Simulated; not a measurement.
# What HF and r²SCAN cost for CH3BeClSi

CH3BeClSi has 7 atoms, and is taken here as neutral and with spin multiplicity 1. A run at the r²SCAN-D4/def2-SVP level (74 basis functions) needed 5.4 s, on 1 thread of an AMD EPYC (Zen 3).

Neighbour distances include: Si–Cl 2.27 Å, Be–Cl 2.07 Å, Si–C 1.86 Å, Be–C 1.80 Å. Single points, run with an electronic-structure code. Hardware for each run: 1 thread of an AMD EPYC (Zen 3).
- r²SCAN-D4 (def2-SVP, 74 functions; no search from other starts): 5.4 s; energy −803.97417 hartree
- HF (STO-3G, 31 functions): 0.61 s; energy −793.81203 hartree

No ratio is drawn from the two times, since the runs differ in settings.

The r²SCAN-D4/def2-SVP run was launched with `dft run input.yaml --threads 1 --pin off --max-ram 2610MiB --events-out events.jsonl --progress --plain --runs-dir runs`.

Each time is the wall time of a single run on a shared host, where other jobs can slow it. The times of the program are those of a development build of December 2026. Unless noted, its times include a search for a lower state from other starts. Results belong to these settings; their convergence is not shown here.
